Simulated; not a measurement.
# Mg5S4 at 8 levels of theory: results, times and hardware

Mg5S4 has 9 atoms, and is taken here as neutral and with spin multiplicity 1. A run at the CCSD(T)/def2-SVP level (162 basis functions) needed 1.9 min, on 4 threads of an Arm Neoverse V2, building on an earlier run. Every run below took under five minutes.

Neighbour distances: Mg–S 2.30 to 2.60 Å, Mg–Mg 2.91 to 3.33 Å. Single points, computed with an electronic-structure code. Settings: no search from other starts; started from an earlier run. Each one ran with 4 threads of an Arm Neoverse V2.

| Method | Basis | Energy (hartree) | Correlation energy (hartree) | HOMO–LUMO gap (eV) | Dipole (D) | Wall time | Notes |
| --- | --- | --- | --- | --- | --- | --- | --- |
| LDA | def2-TZVP (308 functions) | −2583.42879 | – | 0.56 | – | 4.4 s |  |
| PBE-D4 | def2-TZVP (308 functions) | −2592.31404 | – | 0.54 | 7.19 | 7.5 s | also forces |
| r²SCAN-D4 | def2-TZVP (308 functions) | −2593.37142 | – | 0.66 | – | 16 s |  |
| B3LYP-D4 | def2-TZVP (308 functions) | −2593.77461 | – | 1.19 | – | 15 s |  |
| PBE0-D4 | def2-TZVP (308 functions) | −2592.53064 | – | 1.48 | – | 16 s |  |
| PBE-QIDH | def2-TZVP (308 functions) | −2591.99857 | – | – | – | 21 s | 25 frozen orbitals |
| MP2 | def2-TZVP (308 functions) | −2590.25310 | −1.65944 | – | – | 13 s | 25 frozen orbitals |
| CCSD(T) | def2-SVP (162 functions) | −2588.47466 | −0.77293 | – | – | 1.9 min | 25 frozen orbitals |

No ratio to PBE-D4/def2-TZVP is drawn for the higher levels, since the runs differ in settings.

The CCSD(T)/def2-SVP run was launched with `dft run in.yaml --threads 4 --pin off --events-out ev --progress --plain --max-ram 4787MiB`.

Times are wall-clock times, each measured once on a shared host, where other jobs can slow it. The program was a development build of December 2026, and later builds may differ in speed. The results hold for the settings shown, and need not be converged.
